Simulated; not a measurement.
# SnSiNH6F at 2 levels of theory: results, times and hardware

SnSiNH6F (SMILES [NH3+][Sn-]([F])[SiH3]) has 10 atoms, and is taken here as neutral and with spin multiplicity 1. A run at the r²SCAN-D4/def2-SVP level (102 basis functions) needed 1.4 s, on 2 threads of an Intel Xeon Platinum 8375C (Ice Lake).

Neighbour distances include: Sn–Si 2.63 Å, Sn–F 2.08 Å, Sn–N 2.52 Å, Si–H 1.48 to 1.49 Å. Single points, run with an electronic-structure code. Each run used 2 threads of an Intel Xeon Platinum 8375C (Ice Lake).

| Method | Basis | Energy (hartree) | HOMO–LUMO gap (eV) | Wall time | Notes |
| --- | --- | --- | --- | --- | --- |
| r²SCAN-D4 | def2-SVP (102 functions) | −661.80137 | 3.34 | 1.4 s | no search from other starts; core potential |
| HF | STO-3G (52 functions) | −6404.14134 | – | 0.52 s |  |

No cost ratio is given, since the runs differ in settings.

The r²SCAN-D4/def2-SVP run was launched with `dft run input.yaml --threads 2 --pin off --max-ram 4350MiB --events-out events.jsonl --progress --plain --runs-dir runs`.

Times are wall-clock times, each measured once on a shared host, where other jobs can slow it. The times of the program are those of a development build of December 2026. Unless noted, its times include a search for a lower state from other starts. The results hold for the settings shown, and need not be converged.
